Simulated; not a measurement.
# What HF and r²SCAN cost for GaPNH4F

GaPNH4F (SMILES [F][Ga-2]=[NH+][PH3+]) has 8 atoms, and is taken here as neutral and with spin multiplicity 1. A run at the r²SCAN-D4/def2-SVP level (98 basis functions) finished in 1.5 s, on 2 threads of an Arm Neoverse V2.

Neighbour distances include: Ga–F 2.01 Å, Ga–N 2.34 Å, P–N 1.59 Å, P–H 1.38 to 1.40 Å. Single points, run with an electronic-structure code. Each one ran with 2 threads of an Arm Neoverse V2.

| Method | Basis | Energy (hartree) | Wall time | Notes |
| --- | --- | --- | --- | --- |
| r²SCAN-D4 | def2-SVP (98 functions) | −2422.64547 | 1.5 s | no search from other starts |
| HF | STO-3G (41 functions) | −2391.71417 | 0.56 s |  |

No cost ratio is given, since the runs differ in settings.

The r²SCAN-D4/def2-SVP run was launched with `dft run input.yaml --threads 2 --pin off --max-ram 4350MiB --events-out events.jsonl --progress --plain --runs-dir runs`.

Times are wall-clock times, each measured once on a host shared with other jobs, which makes it rough. The program was a development build of December 2026, and later builds may differ in speed. Unless noted, its times include a search for a lower state from other starts. Results belong to these settings; their convergence is not shown here.
